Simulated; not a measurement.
# C5H6BCl: results and run times by method

C5H6BCl (SMILES CC1=CB(Cl)C=C1) has 13 atoms, and is taken here as neutral and with spin multiplicity 1. A run at the CCSD(T)/def2-SVP level (132 basis functions) took 13 s, on 2 threads of an Intel Xeon 6975P-C (Granite Rapids). Every run below took under a minute.

Neighbour distances: B–Cl 1.76 Å, C–C 1.35 to 1.52 Å, B–C 1.57 to 1.59 Å, C–H 1.10 to 1.11 Å. Single points, run with an electronic-structure code. Each one ran with 2 threads of an Intel Xeon 6975P-C (Granite Rapids).
- PBE0 (def2-SVPD, 195 functions; also forces): 6.0 s; energy −678.49191 hartree, HOMO–LUMO gap 3.87 eV, dipole 2.61 D
- MP2 (def2-TZVPP, 312 functions; 11 frozen orbitals): 11 s; energy −678.19267 hartree, correlation energy −1.07707 hartree
- CCSD(T) (def2-SVP, 132 functions; 11 frozen orbitals): 13 s; energy −677.69109 hartree, correlation energy −0.96523 hartree

No ratio to PBE0/def2-SVPD is drawn for MP2/def2-TZVPP or CCSD(T)/def2-SVP, since the runs differ in settings.

Another geometry was used too. Neighbour distances: B–Cl 1.69 Å, C–C 1.34 to 1.49 Å, B–C 1.56 to 1.58 Å, C–H 1.08 to 1.09 Å. Single point, run with an electronic-structure code. Settings: def2-SVP (132 functions); no search from other starts. r²SCAN-D4 took 1.6 s on 2 threads of an Intel Xeon 6975P-C (Granite Rapids). Result: energy −678.72851 hartree, HOMO–LUMO gap 2.26 eV.

The CCSD(T)/def2-SVP run was launched with `dft run input.yaml --threads 2 --pin off --max-ram 5220MiB --events-out events.jsonl --progress --plain --runs-dir runs`.

Each time is the wall time of a single run on a shared host, where other jobs can slow it. The program was a development build of December 2026, and later builds may differ in speed. Unless noted, its times include a search for a lower state from other starts. Results belong to these settings; their convergence is not shown here.
